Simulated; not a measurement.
How long does r²SCAN take for Al2SnH2O?

Al2SnH2O has 6 atoms, and is taken here as neutral and with spin multiplicity 3, which need not be its ground state. A run at the r²SCAN-D4/def2-SVP level (86 basis functions) needed 9.0 s, on 1 thread of an Arm Neoverse V1. Every run below took under a minute.

Neighbour distances: Al–Sn 2.62 to 2.92 Å, Al–O 1.67 to 1.71 Å, Al–H 1.55 Å. Single points, computed with an electronic-structure code. Settings: unrestricted. Each run used 1 thread of an Arm Neoverse V1.

Method     Basis                    Energy (hartree)  Wall time  Notes
r²SCAN-D4  def2-SVP (86 functions)  −775.40358        9.0 s      no search from other starts; core potential
HF         STO-3G (52 functions)    −6516.30684       15 s

No ratio is drawn from the two times, since the runs differ in settings. ⟨S²⟩ of the unrestricted determinant reaches 2.68, against 2.00 for a pure spin state.

The r²SCAN-D4/def2-SVP run was launched with:
    dft run input.yaml --threads 1 --pin off --max-ram 2610MiB --events-out events.jsonl --progress --plain --runs-dir runs

Each time is the wall time of a single run on a shared host, where other jobs can slow it. The times of the program are those of a development build of December 2026. Unless noted, its times include a search for a lower state from other starts. The results hold for the settings shown, and need not be converged.
